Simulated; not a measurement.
# Cd33Te31: results and run times by method

The system is a supercell of composition Cd33Te31. A run at the HSE06 level (64 atoms, 1×1×1 shifted k mesh) needed 75 s, on one NVIDIA GB200 GPU and 8 threads of an Arm Neoverse V2.

Cell: 64 atoms, edges of 12.979 Å, angles of 90°, 34.16 Å³ per atom. Single point with forces, populations and analysis of states, run with an electronic-structure code. Settings: plane waves to 420 eV with PAW; a 1×1×1 shifted k mesh; no spin polarisation; symmetry off. HSE06 took 75 s on one NVIDIA GB200 GPU and 8 threads of an Arm Neoverse V2. Result: gap 1.27 eV, largest force 0.144 eV/Å.

Starting cell: 64 atoms, edges of 12.979 Å, angles of 90°, 34.16 Å³ per atom. Its atoms' positions may differ from those above. Relaxation of the atoms, run with an electronic-structure code. Further output: populations. Settings: plane waves to 420 eV with PAW; a 1×1×1 shifted k mesh; no spin polarisation; symmetry off. PBEsol took 20 s on one NVIDIA GB200 GPU and 8 threads of an Arm Neoverse V2. Result: gap 0.84 eV.

The HSE06 run was launched with `dft run in.yaml --threads 8 --pin off --max-ram 118750MiB --runs-dir r --events-out ev --progress --plain --backend cuda --devices 0, --max-vram 170GiB`.

Times are wall-clock times, each measured once on a shared host, where other jobs can slow it. Other jobs may have used the GPU too. The times of the program are those of a development build of December 2026. Gaps lie between the cell's highest filled and lowest empty level on the k mesh. The results hold for the settings shown, and need not be converged.
